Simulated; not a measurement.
# In2Ga2 at 3 levels of theory: results, times and hardware

In2Ga2 has 4 atoms, and is taken here with a charge of +1 and with spin multiplicity 2. A run at the PBE0-D4/def2-TZVP level (196 basis functions) needed 14 s, on 4 threads of an Arm Neoverse V2.

Neighbour distances: In–In 3.50 Å, In–Ga 2.60 to 2.82 Å. Single points, run with an electronic-structure code. Settings: def2-TZVP (196 functions); unrestricted; no search from other starts; core potential. Each one ran with 4 threads of an Arm Neoverse V2.

| Method | Energy (hartree) | Wall time | Notes |
| --- | --- | --- | --- |
| PBE-D4 | −4229.23267 | 9.5 s | started from an earlier run |
| r²SCAN-D4 | −4229.90477 | 25 s | started from an earlier run |
| PBE0-D4 | −4229.28630 | 14 s |  |

No ratio to PBE-D4 is drawn for r²SCAN-D4 or PBE0-D4, because of different settings or a start from an earlier run. ⟨S²⟩ of the unrestricted determinant reaches 1.61, against 0.75 for a pure spin state.

The PBE0-D4 run was launched with `dft run in.yaml --threads 4 --pin off --events-out ev --progress --plain --max-ram 4787MiB`.

Times are wall-clock times, each measured once on a shared host, where other jobs can slow it. The times of the program are those of a development build of December 2026. The results hold for the settings shown, and need not be converged.
